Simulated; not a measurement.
CHClGaSi: results and run times by method

CHClGaSi has 5 atoms, and is taken here as neutral and with spin multiplicity 2. A run at the r²SCAN-D4/def2-SVP level (87 basis functions) finished in 2.8 s, on 1 thread of an Intel Xeon 6975P-C (Granite Rapids). Every run below took under ten seconds.

Neighbour distances include: Ga–Cl 2.48 Å, Ga–Si 2.65 Å, Ga–C 2.44 Å, C–Cl 1.84 Å. Single points, run with an electronic-structure code. Settings: unrestricted. Each one ran with 1 thread of an Intel Xeon 6975P-C (Granite Rapids).

Method     Basis                    Energy (hartree)  Wall time  Notes
r²SCAN-D4  def2-SVP (87 functions)  −2712.57392       2.8 s      no search from other starts
HF         STO-3G (42 functions)    −2679.05000       6.0 s

No ratio is drawn from the two times, since the runs differ in settings. ⟨S²⟩ of the unrestricted determinant reaches 1.62, against 0.75 for a pure spin state.

The r²SCAN-D4/def2-SVP run was launched with:
    dft run input.yaml --threads 1 --pin off --max-ram 2610MiB --events-out events.jsonl --progress --plain --runs-dir runs

Each time is the wall time of a single run on a host shared with other jobs, which makes it rough. The program was a development build of December 2026, and later builds may differ in speed. Unless noted, its times include a search for a lower state from other starts. The results hold for the settings shown, and need not be converged.
